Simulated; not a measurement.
# SiIF2 at 6 levels of theory: results, times and hardware

SiIF2 has 4 atoms, and is taken here with a charge of +1 and with spin multiplicity 1. A run at the CCSD(T)/def2-TZVPP level (154 basis functions) needed 15 s, on 2 threads of an Intel Xeon Platinum 8488C (Sapphire Rapids). Every run below took under a minute.

Neighbour distances: Si–I 2.87 Å, I–F 1.87 Å, Si–F 1.56 Å. Single points, computed with an electronic-structure code. Settings: def2-TZVPP (154 functions); core potential. Each run used 2 threads of an Intel Xeon Platinum 8488C (Sapphire Rapids).
- PBE-D4: 1.1 s; energy −786.35041 hartree
- r²SCAN-D4: 2.0 s; energy −786.68690 hartree
- B3LYP-D4: 1.6 s; energy −786.80385 hartree
- PBE0-D4: 1.6 s; energy −786.38370 hartree, HOMO–LUMO gap 4.85 eV
- ωB97M-V: 4.3 s; energy −786.60898 hartree
- CCSD(T) (11 frozen orbitals): 15 s; energy −785.36598 hartree, correlation energy −1.09047 hartree

With matching settings and hardware, r²SCAN-D4 took about 1.7 times as long as PBE-D4, ωB97M-V about 3.7 times and CCSD(T) about 13 times.

The CCSD(T) run was launched with `dft run in.yaml --threads 2 --pin off --events-out ev --progress --plain --max-ram 4352MiB`.

Each time is the wall time of a single run on a shared host, where other jobs can slow it. The times of the program are those of a development build of December 2026. Unless noted, its times include a search for a lower state from other starts. The results hold for the settings shown, and need not be converged.
